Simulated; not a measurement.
# GaGeH3O: results and run times by method

GaGeH3O (SMILES [Ga][O][GeH3]) has 6 atoms, and is taken here as neutral and with spin multiplicity 1. A run at the CCSD(T)/def2-TZVP level (145 basis functions) finished in 26 s, on 2 threads of an Intel Xeon Platinum 8259CL (Cascade Lake). Every run below took under a minute.

Neighbour distances: Ge–O 1.78 Å, Ga–O 1.81 Å, Ge–H 1.54 Å. Single points, computed with an electronic-structure code. Each one ran with 2 threads of an Intel Xeon Platinum 8259CL (Cascade Lake).
- PBE0 (def2-TZVPD, 175 functions; also forces): 4.8 s; energy −4078.36839 hartree, HOMO–LUMO gap 6.32 eV, dipole 0.46 D
- CCSD(T) (def2-TZVP, 145 functions; 19 frozen orbitals): 26 s; energy −4076.04334 hartree, correlation energy −0.72638 hartree

No cost ratio is given, since the runs differ in settings.

Another geometry was used too. Neighbour distances: Ge–O 1.74 Å, Ga–O 1.79 Å, Ge–H 1.50 Å. Single point, run with an electronic-structure code. Settings: def2-SVP (93 functions); no search from other starts. r²SCAN-D4 took 1.4 s on 2 threads of an Intel Xeon Platinum 8259CL (Cascade Lake). Result: energy −4078.31111 hartree, HOMO–LUMO gap 5.11 eV.

The CCSD(T)/def2-TZVP run was launched with `dft run input.yaml --threads 2 --pin off --max-ram 4350MiB --events-out events.jsonl --progress --plain --runs-dir runs`.

Each time is the wall time of a single run on a shared host, where other jobs can slow it. The program was a development build of December 2026, and later builds may differ in speed. Unless noted, its times include a search for a lower state from other starts. Results belong to these settings; their convergence is not shown here.
